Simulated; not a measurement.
# The cost of calculations on MgGa47O72

The system is a supercell of composition MgGa47O72 with a charge of +1 per cell. A run at the HSE06 level (120 atoms, 1×1×1 shifted k mesh) took 3.1 min, on one NVIDIA GB200 GPU and 8 threads of an Arm Neoverse V2. Every run below took under five minutes.

Cell: 120 atoms, edges of 12.277, 9.142 and 11.621 Å, angles of 90°, 103.7° and 90°, 10.56 Å³ per atom. Single point with forces, populations and analysis of states, computed with an electronic-structure code. Settings: plane waves to 420 eV with PAW; a 1×1×1 shifted k mesh; spin-polarised; symmetry off. HSE06 took 3.1 min on one NVIDIA GB200 GPU and 8 threads of an Arm Neoverse V2. Result: gap 0.30 eV, largest force 1.459 eV/Å, net moment 2.00 μB.

The forces show that the atoms are well away from equilibrium.

Starting cell: 120 atoms, edges of 12.277, 9.142 and 11.621 Å, angles of 90°, 103.7° and 90°, 10.56 Å³ per atom. Its atoms' positions may differ from those above. Relaxation of the atoms, computed with an electronic-structure code. Further output: populations. Settings: plane waves to 420 eV with PAW; a 1×1×1 shifted k mesh; spin-polarised; symmetry off. PBEsol took 11 s on one NVIDIA GB200 GPU and 8 threads of an Arm Neoverse V2. Result: gap 0.02 eV, net moment 1.99 μB.

The HSE06 run was launched with `dft run in.yaml --threads 8 --pin off --max-ram 118750MiB --runs-dir r --events-out ev --progress --plain --backend cuda --devices 0, --max-vram 170GiB`.

Times are wall-clock times, each measured once on a shared host, where other jobs can slow it. Other jobs may have used the GPU too. The program was a development build of December 2026, and later builds may differ in speed. With spin, its times can include a search for a lower state. Gaps lie between the cell's highest filled and lowest empty level on the k mesh. Results belong to these settings; their convergence is not shown here.
